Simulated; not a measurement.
# CH6BFN: results and run times by method

CH6BFN (SMILES C[NH2+]BF) has 10 atoms, and is taken here with a charge of +1 and with spin multiplicity 1. A run at the CCSD(T)/def2-TZVP level (160 basis functions) took 32 s, on 2 threads of an Arm Neoverse V1. Every run below took under a minute.

Neighbour distances include: B–F 1.29 Å, C–N 1.52 Å, B–N 1.55 Å, N–H 1.03 Å. Single points, run with an electronic-structure code. Each one ran with 2 threads of an Arm Neoverse V1.
- PBE0 (def2-TZVPD, 205 functions; also forces): 4.2 s; energy −220.81206 hartree, HOMO–LUMO gap 9.38 eV
- CCSD(T) (def2-TZVP, 160 functions; 4 frozen orbitals): 32 s; energy −220.63463 hartree, correlation energy −0.77134 hartree

No cost ratio is given, since the runs differ in settings.

Another geometry was used too. Neighbour distances include: B–F 1.28 Å, C–N 1.49 Å, B–N 1.54 Å, N–H 1.03 Å. Single point, run with an electronic-structure code. Settings: def2-SVP (86 functions); no search from other starts. r²SCAN-D4 took 1.2 s on 2 threads of an Arm Neoverse V1. Result: energy −220.68038 hartree.

The CCSD(T)/def2-TZVP run was launched with `dft run input.yaml --threads 2 --pin off --max-ram 4350MiB --events-out events.jsonl --progress --plain --runs-dir runs`.

Each time is the wall time of a single run on a shared host, where other jobs can slow it. The times of the program are those of a development build of December 2026. Unless noted, its times include a search for a lower state from other starts. Results belong to these settings; their convergence is not shown here.
